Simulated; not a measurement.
# Al32P31F at 2 levels of theory: results, times and hardware

The system is a supercell of composition Al32P31F with a charge of +2 per cell. A run at the HSE06 level (64 atoms, 1×1×1 shifted k mesh) needed 3.0 min, on 7 threads of an Arm Neoverse V2. Every run below took under five minutes.

Cell: 64 atoms, edges of 10.940 Å, angles of 90°, 20.46 Å³ per atom. Single point with forces, populations and analysis of states, run with an electronic-structure code. Settings: plane waves to 420 eV with PAW; a 1×1×1 shifted k mesh; no spin polarisation; symmetry off. HSE06 took 3.0 min on 7 threads of an Arm Neoverse V2. Result: gap 2.43 eV, largest force 0.089 eV/Å.

Starting cell: 64 atoms, edges of 10.940 Å, angles of 90°, 20.46 Å³ per atom. Its atoms' positions may differ from those above. Relaxation of the atoms, computed with an electronic-structure code. Further output: populations. Settings: plane waves to 420 eV with PAW; a 1×1×1 shifted k mesh; no spin polarisation; symmetry off. PBEsol took 74 s on 7 threads of an Arm Neoverse V2. Result: gap 1.60 eV.

The HSE06 run was launched with `dft run in.yaml --threads 7 --pin off --max-ram 13300MiB --runs-dir r --events-out ev --progress --plain`.

Times are wall-clock times, each measured once on a shared host, where other jobs can slow it. The program was a development build of December 2026, and later builds may differ in speed. Gaps lie between the cell's highest filled and lowest empty level on the k mesh. The results hold for the settings shown, and need not be converged.
